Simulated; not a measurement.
# How long does MP2 take for C3B?

C3B (SMILES [B]1[C]2[C][C]12) has 4 atoms, and is taken here as neutral and with spin multiplicity 2. A run at the MP2/def2-TZVPP level (124 basis functions) finished in 11 s, on 1 thread of an Intel Xeon Platinum 8259CL (Cascade Lake). Every run below took under a minute.

Neighbour distances: C–C 1.44 to 1.48 Å, B–C 1.49 Å. Single points, run with an electronic-structure code. Settings: unrestricted. Each run used 1 thread of an Intel Xeon Platinum 8259CL (Cascade Lake).

| Method | Basis | Energy (hartree) | Correlation energy (hartree) | Dipole (D) | Wall time | Notes |
| --- | --- | --- | --- | --- | --- | --- |
| PBE0 | def2-TZVPD (148 functions) | −138.72460 | – | 2.47 | 19 s | also forces |
| MP2 | def2-TZVPP (124 functions) | −138.53189 | −0.47918 | – | 11 s | 4 frozen orbitals |
| CCSD(T) | def2-SVP (56 functions) | −138.33754 | −0.44467 | – | 8.1 s | 4 frozen orbitals |

No ratio to PBE0/def2-TZVPD is drawn for MP2/def2-TZVPP or CCSD(T)/def2-SVP, since the runs differ in settings.

Another geometry was used too. Neighbour distances: C–C 1.41 to 1.56 Å, B–C 1.51 Å. Single point, computed with an electronic-structure code. Settings: def2-SVP (56 functions); unrestricted; no search from other starts. r²SCAN-D4 took 3.3 s on 1 thread of an Intel Xeon Platinum 8259CL (Cascade Lake). Result: energy −138.66017 hartree.

The MP2/def2-TZVPP run was launched with `dft run input.yaml --threads 1 --pin off --max-ram 2610MiB --events-out events.jsonl --progress --plain --runs-dir runs`.

Each time is the wall time of a single run on a shared host, where other jobs can slow it. The times of the program are those of a development build of December 2026. Unless noted, its times include a search for a lower state from other starts. The results hold for the settings shown, and need not be converged.
